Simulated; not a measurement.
# How long does CCSD(T) take for HO?

HO has 2 atoms, and is taken here with a charge of +1 and with spin multiplicity 5, which need not be its ground state. A run at the CCSD(T)/def2-QZVPP level (87 basis functions) took 1.3 s, on 4 threads of an AMD EPYC 7B13 (Zen 3).

Neighbour distances: O–H 1.04 Å. Single points, computed with an electronic-structure code. Settings: unrestricted.

| Method | Basis | Energy (hartree) | Correlation energy (hartree) | Wall time | Hardware | Notes |
| --- | --- | --- | --- | --- | --- | --- |
| BLYP | def2-QZVPP (87 functions) | −74.76858 | – | 0.67 s | 1 thread, AMD EPYC 7B13 (Zen 3) |  |
| PBE | def2-QZVPP (87 functions) | −74.70183 | – | 0.58 s | 1 thread, AMD EPYC 7B13 (Zen 3) |  |
| B97M-V | def2-QZVPP (87 functions) | −74.76740 | – | 1.9 s | 1 thread, AMD EPYC 7B13 (Zen 3) |  |
| r²SCAN | def2-QZVPP (87 functions) | −74.76360 | – | 1.1 s | 1 thread, AMD EPYC 7B13 (Zen 3) |  |
| HF | def2-TZVPP (45 functions) | −74.56382 | – | 0.12 s | 1 thread, AMD EPYC 7R13 (Zen 3) |  |
| B3LYP | def2-QZVPP (87 functions) | −74.78401 | – | 0.57 s | 1 thread, AMD EPYC 7B13 (Zen 3) |  |
| PBE0 | def2-QZVPP (87 functions) | −74.71751 | – | 0.57 s | 1 thread, AMD EPYC 7B13 (Zen 3) |  |
| ωB97M-V | def2-QZVPP (87 functions) | −74.76735 | – | 1.7 s | 1 thread, AMD EPYC 7B13 (Zen 3) |  |
| B2PLYP | def2-QZVPP (87 functions) | −74.75102 | – | 1.1 s | 1 thread, AMD EPYC 7B13 (Zen 3) | 1 frozen orbital |
| CCSD(T) | def2-QZVPP (87 functions) | −74.69853 | −0.13099 | 1.3 s | 4 threads, AMD EPYC 7B13 (Zen 3) | 1 frozen orbital |

No ratio to PBE/def2-QZVPP is drawn for the higher levels, because of different hardware or searches for a lower state.

The CCSD(T)/def2-QZVPP run was launched with `dft run in.yaml --threads 4 --pin off --events-out ev --progress --plain --max-ram 9574MiB`.

Times are wall-clock times, each measured once on a host shared with other jobs, which makes it rough. The program was a development build of December 2026, and later builds may differ in speed. Unless noted, its times include a search for a lower state from other starts. Results belong to these settings; their convergence is not shown here.
